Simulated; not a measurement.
The cost of calculations on SiN2H

SiN2H has 4 atoms, and is taken here as neutral and with spin multiplicity 6, which need not be its ground state. A run at the CCSD(T)/def2-QZVPP level (214 basis functions) finished in 6.0 min, on 4 threads of an Arm Neoverse V1. Every run below took under ten minutes.

Neighbour distances: Si–N 1.60 to 1.81 Å, N–H 1.01 Å. Single points, computed with an electronic-structure code. Settings: unrestricted.

Method    Basis                       Energy (hartree)  Correlation energy (hartree)  Wall time  Hardware                                            Notes
PBE       cc-pVDZ (51 functions)      −398.99062        –                             5.0 s      1 thread, Arm Neoverse V1
revPBE    cc-pVDZ (51 functions)      −399.18149        –                             4.7 s      1 thread, Arm Neoverse V1
r²SCAN    cc-pVDZ (51 functions)      −399.19716        –                             10 s       1 thread, Arm Neoverse V1
HF        cc-pVDZ (51 functions)      −398.20251        –                             1.2 s      1 thread, Arm Neoverse V1
B3LYP     cc-pVDZ (51 functions)      −399.28594        –                             4.7 s      1 thread, Arm Neoverse V1
PBE0      cc-pVDZ (51 functions)      −399.02904        –                             5.5 s      1 thread, Arm Neoverse V1
ωB97M-V   cc-pVDZ (51 functions)      −399.20971        –                             20 s       1 thread, Arm Neoverse V1
B2PLYP    cc-pVDZ (51 functions)      −399.04055        –                             4.4 s      1 thread, Arm Neoverse V1                           7 frozen orbitals
RPA@PBE   cc-pVDZ (51 functions)      −398.68588        −0.51650                      8.5 s      1 thread, Arm Neoverse V1                           7 frozen orbitals
CCSD(T)   cc-pVDZ (51 functions)      −398.52596        −0.32344                      14 s       1 thread, Arm Neoverse V1                           7 frozen orbitals
CCSD(T)   def2-TZVPP (118 functions)  −398.67191        −0.40759                      13 s       1 × NVIDIA H100 + 2 threads, AMD EPYC 7R13 (Zen 3)  7 frozen orbitals
CCSD(T)   def2-QZVPP (214 functions)  −398.71477        −0.43562                      6.0 min    4 threads, Arm Neoverse V1                          7 frozen orbitals
BCCD(T)   cc-pVDZ (51 functions)      −398.52599        −0.32348                      15 s       1 thread, Arm Neoverse V1                           7 frozen orbitals
CCSDT(Q)  cc-pVDZ (51 functions)      −398.52815        −0.32563                      88 s       1 thread, Arm Neoverse V1                           7 frozen orbitals

No ratio to PBE/cc-pVDZ is drawn for the higher levels, because of different hardware or settings or searches for a lower state. CCSDT(Q)/cc-pVDZ lies 2.19 millihartree below CCSD(T)/cc-pVDZ.

The CCSD(T)/def2-QZVPP run was launched with:
    dft run in.yaml --threads 4 --pin off --events-out ev --progress --plain --max-ram 9574MiB

Times are wall-clock times, each measured once on a host shared with other jobs, which makes it rough. Other jobs may have used the GPU too. The program was a development build of December 2026, and later builds may differ in speed. Unless noted, its times include a search for a lower state from other starts. Results belong to these settings; their convergence is not shown here.
